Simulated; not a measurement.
# How long does r²SCAN take for BSi2H2OCl?

BSi2H2OCl has 7 atoms, and is taken here as neutral and with spin multiplicity 1. A run at the r²SCAN-D4/def2-SVP level (92 basis functions) finished in 2.9 s, on 1 thread of an Arm Neoverse V1. Every run below took under ten seconds.

Neighbour distances include: Si–Cl 2.37 Å, B–Cl 1.84 Å, Si–O 1.58 to 1.70 Å, B–Si 1.84 Å. Single points, run with an electronic-structure code. Hardware for each run: 1 thread of an Arm Neoverse V1.
- r²SCAN-D4 (def2-SVP, 92 functions; no search from other starts): 2.9 s; energy −1139.92695 hartree
- HF (STO-3G, 39 functions): 0.26 s; energy −1125.12097 hartree

No cost ratio is given, since the runs differ in settings.

The r²SCAN-D4/def2-SVP run was launched with `dft run input.yaml --threads 1 --pin off --max-ram 2610MiB --events-out events.jsonl --progress --plain --runs-dir runs`.

Times are wall-clock times, each measured once on a shared host, where other jobs can slow it. The times of the program are those of a development build of December 2026. Unless noted, its times include a search for a lower state from other starts. Results belong to these settings; their convergence is not shown here.
